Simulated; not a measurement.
# How long does r²SCAN take for Al2P2?

The system is a wire of composition Al2P2. A relaxation of the atoms and part of the cell at the r²SCAN level (4 atoms, 1×1×15 k mesh) finished in 4.3 min, on 2 threads of an Intel Xeon Platinum 8259CL (Cascade Lake).

Starting cell: 4 atoms, edges of 11.200, 9.300 and 4.270 Å, angles of 90°. Relaxation of the atoms and part of the cell, computed with an electronic-structure code. Further output: populations and fields on a grid. Settings: plane waves to 500 eV with PAW; a 1×1×15 k mesh; spin-polarised. r²SCAN took 4.3 min on 2 threads of an Intel Xeon Platinum 8259CL (Cascade Lake). Result: gap 1.77 eV.

Another structure of this composition, at the start: 4 atoms, edges of 11.300, 9.300 and 4.292 Å, angles of 90°. Relaxation of the atoms and part of the cell, run with an electronic-structure code. Further output: populations and fields on a grid. Settings: plane waves to 420 eV with PAW; a 1×1×15 k mesh; spin-polarised. PBE took 51 s on 2 threads of an Arm Neoverse V2. Result: gap 1.18 eV.

The r²SCAN run was launched with `dft run input.yaml --threads 2 --pin off --max-ram 5120MiB --backend cpu --events-out ev --progress --plain --runs-dir out`.

Each time is the wall time of a single run on a host shared with other jobs, which makes it rough. The times of the program are those of a development build of December 2026. With spin, its times can include a search for a lower state. Gaps lie between the cell's highest filled and lowest empty level on the k mesh. Some runs may not have reached the lowest state. Results belong to these settings; their convergence is not shown here.
